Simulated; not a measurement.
# C3H4F: results and run times by method

C3H4F (SMILES FC1[CH]C1) has 8 atoms, and is taken here as neutral and with spin multiplicity 2. A run at the r²SCAN-D4/def2-SVP level (76 basis functions) needed 7.8 s, on 1 thread of an AMD EPYC (Zen 3). Every run below took under ten seconds.

Neighbour distances: C–F 1.37 Å, C–C 1.45 to 1.52 Å, C–H 1.07 to 1.08 Å. Single points, computed with an electronic-structure code. Settings: unrestricted. Each one ran with 1 thread of an AMD EPYC (Zen 3).

| Method | Basis | Energy (hartree) | Wall time | Notes |
| --- | --- | --- | --- | --- |
| r²SCAN-D4 | def2-SVP (76 functions) | −216.17160 | 7.8 s | no search from other starts |
| HF | STO-3G (24 functions) | −212.46177 | 0.79 s |  |

No ratio is drawn from the two times, since the runs differ in settings.

The r²SCAN-D4/def2-SVP run was launched with `dft run input.yaml --threads 1 --pin off --max-ram 2610MiB --events-out events.jsonl --progress --plain --runs-dir runs`.

Times are wall-clock times, each measured once on a shared host, where other jobs can slow it. The times of the program are those of a development build of December 2026. Unless noted, its times include a search for a lower state from other starts. The results hold for the settings shown, and need not be converged.
